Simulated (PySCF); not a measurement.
# C8H19P at 2 levels of theory: results, times and hardware

C8H19P (SMILES C=P(C)(CC)CC(C)C) has 28 atoms, and is taken here as neutral and with spin multiplicity 1. An NMR calculation at the PBE0/pcSseg-1 level (255 basis functions) needed 55 s in PySCF, on 1 thread of an Arm Neoverse V2. Every run below took under a minute.

Neighbour distances: C–P 1.68 to 1.87 Å, C–C 1.52 to 1.53 Å, C–H 1.09 to 1.11 Å. NMR calculations, computed with PySCF 2.14.0 (with in-house routines). Settings: pcSseg-1 (255 functions); density fitting. Each run used 1 thread of an Arm Neoverse V2.

| Method | Mean C shielding (ppm) | Mean H shielding (ppm) | HOMO–LUMO gap (eV) | Wall time | Notes |
| --- | --- | --- | --- | --- | --- |
| PBE0 | 165.0 | 30.28 | 5.88 | 55 s | continuum solvent, cyclohexane |
| mPW1PW91 | 163.8 | 30.35 | 5.70 | 52 s |  |

No cost ratio is given, since the runs differ in settings.

Each time is the wall time of a single run on a host shared with other jobs, which makes it rough. Results belong to these settings; their convergence is not shown here.
